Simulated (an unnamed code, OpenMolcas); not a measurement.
# How long does CCSD(T) take for As4?

As4 has 4 atoms, and is taken here with a charge of +1 and with spin multiplicity 2. A run at the CCSD(T)/def2-SVP level (128 basis functions) finished in 14 s in the unnamed code, on 8 threads of an Arm Neoverse V2.

Neighbour distances: As–As 2.40 to 2.64 Å. Single points, computed with the unnamed code. Settings: def2-SVP (128 functions); unrestricted. Each run used 8 threads of an Arm Neoverse V2.

| Method | Energy (hartree) | Correlation energy (hartree) | Wall time | Notes |
| --- | --- | --- | --- | --- |
| PBE | −8940.88397 | – | 1.1 s |  |
| SVWN5 | −8929.13910 | – | 0.75 s |  |
| r²SCAN | −8942.19121 | – | 3.9 s |  |
| HF | −8935.48083 | – | 5.1 s |  |
| B3LYP | −8942.35372 | – | 2.0 s |  |
| PBE0-D4 | −8941.12924 | – | 2.3 s |  |
| ωB97M-V | −8941.71102 | – | 7.8 s |  |
| B2PLYP | −8940.67785 | – | 3.9 s | 36 frozen orbitals |
| MP2 | −8936.38051 | −0.89967 | 4.8 s | 36 frozen orbitals |
| RPA@PBE | −8936.67506 | −1.25899 | 3.6 s | 36 frozen orbitals |
| CCSD(T) | −8936.40005 | −0.91921 | 14 s | 36 frozen orbitals |

No ratio to PBE is drawn for the higher levels, because of different settings or searches for a lower state. MP2 gives 98 % of the correlation energy of CCSD(T).

Another geometry was used too. Neighbour distances: As–As 2.42 Å. Single points, computed with OpenMolcas 26.06. Settings: cc-pVDZ (108 functions); unrestricted. Hardware for each run: 1 thread of an AMD EPYC 7R43 (Zen 3).

| Method | Energy (hartree) |
| --- | --- |
| PBE | −8941.85483 |
| r²SCAN | −8943.13642 |
| HF | −8936.45920 |
| B3LYP | −8943.32779 |

The CCSD(T)/def2-SVP run was launched with `dft run molecule.yaml --threads 8 --pin off --max-ram 17400MiB --events-out events.jsonl --progress --plain --runs-dir runs`.

Each time is the wall time of a single run on a shared host, where other jobs can slow it. The unnamed code was a development build of December 2026, and later builds may differ in speed. Unless noted, its times include a search for a lower state from other starts. Results belong to these settings; their convergence is not shown here.
